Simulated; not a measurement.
# What r²SCAN and CCSD(T) cost for C3H9BOSi

C3H9BOSi (SMILES BC(C=O)[SiH2]C) has 15 atoms, and is taken here as neutral and with spin multiplicity 1. A run at the CCSD(T)/def2-SVP level (133 basis functions) finished in 62 s, on 2 threads of an AMD EPYC (Zen 3).

Neighbour distances include: Si–C 1.88 to 1.94 Å, C–O 1.21 Å, C–C 1.50 Å, B–C 1.54 Å. Single points, run with an electronic-structure code. Hardware for each run: 2 threads of an AMD EPYC (Zen 3).
- MP2 (def2-TZVPP, 323 functions; 10 frozen orbitals): 30 s; energy −508.37176 hartree, correlation energy −0.96287 hartree
- CCSD(T) (def2-SVP, 133 functions; 10 frozen orbitals): 62 s; energy −507.93011 hartree, correlation energy −0.87440 hartree

No ratio is drawn from the two times, since the runs differ in settings.

Another geometry was used too. Neighbour distances include: Si–C 1.90 to 1.95 Å, C–O 1.20 Å, C–C 1.47 Å, B–C 1.55 Å. Single point, run with an electronic-structure code. Settings: def2-SVP (133 functions); no search from other starts. r²SCAN-D4 took 5.7 s on 2 threads of an AMD EPYC (Zen 3). Result: energy −508.86737 hartree, HOMO–LUMO gap 3.70 eV.

The CCSD(T)/def2-SVP run was launched with `dft run input.yaml --threads 2 --pin off --max-ram 5220MiB --events-out events.jsonl --progress --plain --runs-dir runs`.

Each time is the wall time of a single run on a host shared with other jobs, which makes it rough. The program was a development build of December 2026, and later builds may differ in speed. Unless noted, its times include a search for a lower state from other starts. Results belong to these settings; their convergence is not shown here.
